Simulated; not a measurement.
# What PBE and CCSD(T) cost for Si7

Si7 has 7 atoms, and is taken here as neutral and with spin multiplicity 1. A run at the CCSD(T)/def2-TZVP level (259 basis functions) needed 92 s, on 4 threads of an Intel Xeon 6975P-C (Granite Rapids), building on an earlier run. Every run below took under five minutes.

Neighbour distances: Si–Si 2.24 to 2.64 Å. Single points, computed with an electronic-structure code. Settings: def2-TZVP (259 functions); no search from other starts; started from an earlier run. Each one ran with 4 threads of an Intel Xeon 6975P-C (Granite Rapids).

| Method | Energy (hartree) | Correlation energy (hartree) | HOMO–LUMO gap (eV) | Dipole (D) | Wall time | Notes |
| --- | --- | --- | --- | --- | --- | --- |
| PBE-D4 | −2025.44084 | – | 1.42 | 0.67 | 2.4 s | also forces |
| revPBE-D4 | −2026.06666 | – | 1.43 | – | 2.5 s |  |
| r²SCAN-D4 | −2026.23417 | – | 1.55 | – | 4.0 s |  |
| LC-ωPBE | −2025.63310 | – | 6.25 | – | 3.9 s |  |
| PBE0-D4 | −2025.58505 | – | 2.66 | – | 4.0 s |  |
| CCSD(T) | −2023.25698 | −0.88855 | – | – | 92 s | 35 frozen orbitals |

No ratio to PBE-D4 is drawn for the higher levels, since the runs differ in settings.

The CCSD(T) run was launched with `dft run in.yaml --threads 4 --pin off --events-out ev --progress --plain --max-ram 4787MiB`.

Times are wall-clock times, each measured once on a host shared with other jobs, which makes it rough. The program was a development build of December 2026, and later builds may differ in speed. Results belong to these settings; their convergence is not shown here.
